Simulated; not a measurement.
# Timings for GeSi2H8S: r²SCAN, CCSD(T) and more

GeSi2H8S (SMILES [SiH3][GeH2][SiH2]S) has 12 atoms, and is taken here as neutral and with spin multiplicity 1. A run at the CCSD(T)/def2-SVP level (126 basis functions) took 26 s, on 2 threads of an Intel Xeon at 2.5 GHz (Skylake/Cascade Lake). Every run below took under a minute.

Neighbour distances include: Ge–Si 2.39 to 2.40 Å, Si–S 2.17 Å, Ge–H 1.55 Å, S–H 1.35 Å. Single points, computed with an electronic-structure code. Each run used 2 threads of an Intel Xeon at 2.5 GHz (Skylake/Cascade Lake).

| Method | Basis | Energy (hartree) | Correlation energy (hartree) | Wall time | Notes |
| --- | --- | --- | --- | --- | --- |
| MP2 | def2-TZVPP (286 functions) | −3056.18152 | −0.69706 | 23 s | 24 frozen orbitals |
| CCSD(T) | def2-SVP (126 functions) | −3055.52929 | −0.65447 | 26 s | 24 frozen orbitals |

No ratio is drawn from the two times, since the runs differ in settings.

Another geometry was used too. Neighbour distances include: Ge–Si 2.34 to 2.35 Å, Si–S 2.15 Å, Ge–H 1.51 to 1.52 Å, S–H 1.32 Å. Single point, computed with an electronic-structure code. Settings: def2-SVP (126 functions); no search from other starts. r²SCAN-D4 took 6.0 s on 2 threads of an Intel Xeon at 2.5 GHz (Skylake/Cascade Lake). Result: energy −3058.35346 hartree, HOMO–LUMO gap 5.10 eV.

The CCSD(T)/def2-SVP run was launched with `dft run input.yaml --threads 2 --pin off --max-ram 5220MiB --events-out events.jsonl --progress --plain --runs-dir runs`.

Times are wall-clock times, each measured once on a shared host, where other jobs can slow it. The times of the program are those of a development build of December 2026. Unless noted, its times include a search for a lower state from other starts. The results hold for the settings shown, and need not be converged.
